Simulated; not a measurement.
# SiNH6: results and run times by method

SiNH6 has 8 atoms, and is taken here as neutral and with spin multiplicity 2. A run at the CCSDT(Q)/cc-pVDZ level (62 basis functions) finished in 1.8 min, on one NVIDIA H100 GPU and 2 threads of an AMD EPYC 7R13 (Zen 3). Every run below took under five minutes.

Neighbour distances: Si–H 1.49 Å, N–H 1.01 Å. No bond of normal length joins NH2, H and SiH3, which come within 1.31 Å. The geometry need not be a minimum. Single points, computed with an electronic-structure code. Settings: cc-pVDZ (62 functions).

| Method | Energy (hartree) | Correlation energy (hartree) | Dipole (D) | Wall time | Hardware | Notes |
| --- | --- | --- | --- | --- | --- | --- |
| PBE | −347.51921 | – | – | 1.4 s | 1 thread, AMD EPYC 7R13 (Zen 3) | unrestricted |
| r²SCAN | −347.68705 | – | 1.33 | 2.7 s | 1 thread, AMD EPYC 7R13 (Zen 3) | unrestricted; also forces |
| HF | −346.77061 | – | – | 0.51 s | 1 thread, AMD EPYC 7R13 (Zen 3) | unrestricted |
| B3LYP | −347.77453 | – | – | 1.5 s | 1 thread, AMD EPYC 7R13 (Zen 3) | unrestricted |
| PBE0 | −347.55449 | – | 1.33 | 1.9 s | 1 thread, AMD EPYC 7R13 (Zen 3) | unrestricted; also forces |
| ωB97M-V | −347.67019 | – | 1.33 | 6.5 s | 1 thread, AMD EPYC 7R13 (Zen 3) | unrestricted; also forces |
| PBE-QIDH | −347.43213 | – | – | 1.6 s | 1 thread, AMD EPYC 7R13 (Zen 3) | 6 frozen orbitals; unrestricted |
| RPA@PBE | −347.28748 | −0.54502 | – | 2.2 s | 1 thread, AMD EPYC 7R13 (Zen 3) | 6 frozen orbitals; unrestricted |
| MRCISD+Q(3,3) | −347.10893 | – | – | 12 s | 1 × NVIDIA H100 + 2 threads, AMD EPYC 7R13 (Zen 3) | frozen core; restricted open-shell |
| CCSD(T) | −347.11294 | −0.34233 | – | 11 s | 1 thread, AMD EPYC 7R13 (Zen 3) | 6 frozen orbitals; unrestricted; also forces |
| CCSDT(Q) | −347.11470 | −0.34409 | – | 1.8 min | 1 × NVIDIA H100 + 2 threads, AMD EPYC 7R13 (Zen 3) | 6 frozen orbitals; unrestricted |

No ratio to PBE is drawn for the higher levels, because of different hardware or settings or searches for a lower state. CCSDT(Q) lies 1.76 millihartree below CCSD(T).

The CCSDT(Q) run was launched with `dft run in.yaml --threads 2 --pin off --events-out ev --progress --plain --max-ram 24576MiB --backend cuda --devices 0, --max-vram 18GiB`.

Times are wall-clock times, each measured once on a shared host, where other jobs can slow it. Other jobs may have used the GPU too. The program was a development build of December 2026, and later builds may differ in speed. Unless noted, its times include a search for a lower state from other starts. The results hold for the settings shown, and need not be converged.
